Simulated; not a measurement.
Timings for Cu2Se: PBE, CCSD(T) and more

Cu2Se has 3 atoms, and is taken here with a charge of +1 and with spin multiplicity 4, which need not be its ground state. A run at the CCSD(T)/def2-TZVP level (138 basis functions) finished in 18 s, on 4 threads of an Arm Neoverse V2, building on an earlier run. Every run below took under a minute.

Neighbour distances: Cu–Se 2.39 Å, Cu–Cu 2.30 Å. Single points, computed with an electronic-structure code. Settings: def2-TZVP (138 functions); unrestricted; no search from other starts; started from an earlier run. Each run used 4 threads of an Arm Neoverse V2.

Method     Energy (hartree)  Correlation energy (hartree)  Wall time  Notes
PBE-D4     −5681.47214       –                             2.6 s
r²SCAN-D4  −5682.27176       –                             6.0 s
HF         −5677.44260       –                             3.0 s
B3LYP-D4   −5682.43273       –                             4.0 s
PBE0-D4    −5681.52504       –                             4.3 s
ωB97M-V    −5681.97202       –                             14 s
RPA@PBE    −5678.73670       −1.43868                      4.0 s      27 frozen orbitals
CCSD(T)    −5678.44775       −1.00515                      18 s       27 frozen orbitals

No ratio to PBE-D4 is drawn for the higher levels, because of different settings or a start from an earlier run. The T1 diagnostic reaches 0.052, so coupled cluster is less dependable here than usual.

The CCSD(T) run was launched with:
    dft run in.yaml --threads 4 --pin off --events-out ev --progress --plain --max-ram 3916MiB

Each time is the wall time of a single run on a host shared with other jobs, which makes it rough. The times of the program are those of a development build of December 2026. Results belong to these settings; their convergence is not shown here.
